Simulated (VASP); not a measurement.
# ThIn at 2 levels of theory: results, times and hardware

The system is a periodic cell of composition ThIn. A run at the r²SCAN level (2 atoms, 10×10×8 k mesh) needed 12 min in VASP, with 1 MPI rank on an Intel Xeon.

Cell: 2 atoms, edges of 3.495, 3.523 and 4.675 Å, angles of 90°, 28.78 Å³ per atom. Single point with forces and stress, run with VASP 6.6.1. Settings: plane waves to 500 eV with PAW (In_d, Th); a 6×6×4 k mesh; no spin polarisation. PBE took 34 s with 1 MPI rank on an Intel Xeon. Result: no gap, pressure 0.0 GPa.

Another cell: 2 atoms, space group P4/mmm, edges of 3.490, 3.496 and 4.665 Å, angles of 90°, 28.46 Å³ per atom. Single point with forces and stress, computed with VASP 6.6.1. Settings: plane waves to 800 eV with PAW (In_d, Th); a 10×10×8 k mesh; no spin polarisation. r²SCAN took 12 min with 1 MPI rank on an Intel Xeon. Result: no gap, pressure 0.1 GPa.

The time of r²SCAN includes a first step with PBE, which took 2.9 min.

Each step of the r²SCAN run was launched with `mpirun -np 1 vasp_std > vasp.out`.

Each time is the wall time of a single run on a host shared with other jobs, which makes it rough. The results hold for the settings shown, and need not be converged.
